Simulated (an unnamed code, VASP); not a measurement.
# Timings for TlI: PBE, G₀W₀@PBE and more

The system is a crystal of composition TlI. A run at the G₀W₀@PBE level (2 atoms, 3×3×3 k mesh) finished in 97 s in the unnamed code, on 4 threads of an Arm Neoverse N1.

Cell: 2 atoms, space group Pm-3m, edges of 4.197 Å, angles of 90°, 36.97 Å³ per atom. Single points, computed with the unnamed code. Settings: no spin polarisation.

| Method | Basis | k mesh | Gap (eV) | Pressure (GPa) | Wall time | Hardware | Notes |
| --- | --- | --- | --- | --- | --- | --- | --- |
| PBE | PAW, 420 eV | 4×4×4 | 1.68 | 1.4 | 0.71 s | 2 threads, Arm Neoverse V1 | also forces and stress |
| r²SCAN | PAW, 500 eV | 4×4×4 | 2.01 | 0.9 | 2.8 s | 1 thread, Intel Xeon Platinum 8488C (Sapphire Rapids) | also forces and stress |
| B3LYP-D4 | norm-conserving potentials, 952 eV | 4×4×4 | 2.70 | 6.3 | 61 s | 1 thread, Arm Neoverse V1 | also forces, stress, populations and fields on a grid |
| HSE06 | PAW, 420 eV | 4×4×4 | 2.25 | 1.1 | 11 s | 1 × NVIDIA H100 + 2 threads, AMD EPYC 7R13 (Zen 3) | also forces and stress |
| PBE0 | PAW, 420 eV | 4×4×4 | 2.88 | 1.0 | 15 s | 1 × NVIDIA H100 + 2 threads, AMD EPYC 7R13 (Zen 3) | also forces, stress and bands on a path |
| G₀W₀@HSE06 | PAW, 420 eV | 4×4×4 | 2.79 | – | 27 s | 1 × NVIDIA H100 + 2 threads, AMD EPYC 7R13 (Zen 3) | 220 empty bands; screening to 120 eV; contour deformation |
| G₀W₀@PBE | PAW, 500 eV | 3×3×3 | 4.14 | – | 97 s | 4 threads, Arm Neoverse N1 | 462 empty bands; screening to 300 eV; contour deformation |
| G₀W₀@PBEsol | PAW, 420 eV | 4×4×4 | 2.59 | – | 16 s | 1 × NVIDIA H100 + 2 threads, AMD EPYC 7R13 (Zen 3) | 548 empty bands; screening to 220 eV; contour deformation |

No ratio to PBE is drawn for the higher levels, since the runs differ in hardware and settings. From PBE to HSE06 the gap goes from 1.68 to 2.25 eV. The 2.79 eV of G₀W₀@HSE06 is a quasiparticle gap; its starting point has 2.25 eV.

Another cell: 2 atoms, space group Pm-3m, edges of 4.141 Å, angles of 90°, 35.51 Å³ per atom. Single points, run with VASP 6.6.1. Settings: no spin polarisation.

| Method | Basis | k mesh | Gap (eV) | Pressure (GPa) | Correlation energy (eV/atom) | Hardware | Notes |
| --- | --- | --- | --- | --- | --- | --- | --- |
| revPBE-D3(BJ) | PAW (I, Tl_d), 500 eV | 7×7×7 | 1.89 | 0.9 | – | 1 MPI rank, Intel Xeon Platinum 8488C (Sapphire Rapids) |  |
| RPA@PBE | PAW (I_GW, Tl_d_GW), 350 eV | 3×3×3 | – | – | −13.560 | 1 MPI rank, AMD EPYC 7R13 (Zen 3) | response to 200 eV, extrapolated; PRECFOCK = Fast |

Starting cell: 2 atoms, space group Pm-3m, edges of 4.197 Å, angles of 90°, 36.97 Å³ per atom. Relaxations of cell and atoms, run with the unnamed code. Settings: no spin polarisation. Each one ran with 1 thread of an Arm Neoverse V1.

| Method | Basis | k mesh | Relaxed volume (Å³/atom) | Gap (eV) | Wall time | Notes |
| --- | --- | --- | --- | --- | --- | --- |
| PBEsol | PAW, 420 eV | 12×12×12 | 35.31 | 1.35 | 24 s | also fields on a grid |
| r²SCAN | PAW, 500 eV | 10×10×10 | 38.20 | 2.11 | 34 s |  |

No cost ratio is given, since the runs differ in settings.

Starting cell: 2 atoms, space group Pm-3m, edges of 4.244 Å, angles of 90°, 38.22 Å³ per atom. Relaxation of cell and atoms, computed with the unnamed code. Further output: fields on a grid. Settings: plane waves to 420 eV with PAW; a 4×4×4 k mesh; no spin polarisation. HSE06 took 2.3 min on 2 threads of an Intel Xeon at 2.5 GHz (Skylake/Cascade Lake). Result: relaxed volume 39.08 Å³/atom, gap 2.52 eV.

The G₀W₀@PBE run was launched with `dft run input.yaml --threads 4 --pin off --max-ram 12288MiB --backend cpu --events-out ev --progress --plain --runs-dir out`.

Each time is the wall time of a single run on a host shared with other jobs, which makes it rough. Other jobs may have used the GPU too. The times of the unnamed code are those of a development build of December 2026. Gaps are read on the k mesh, which can miss the band edges. The results hold for the settings shown, and need not be converged.
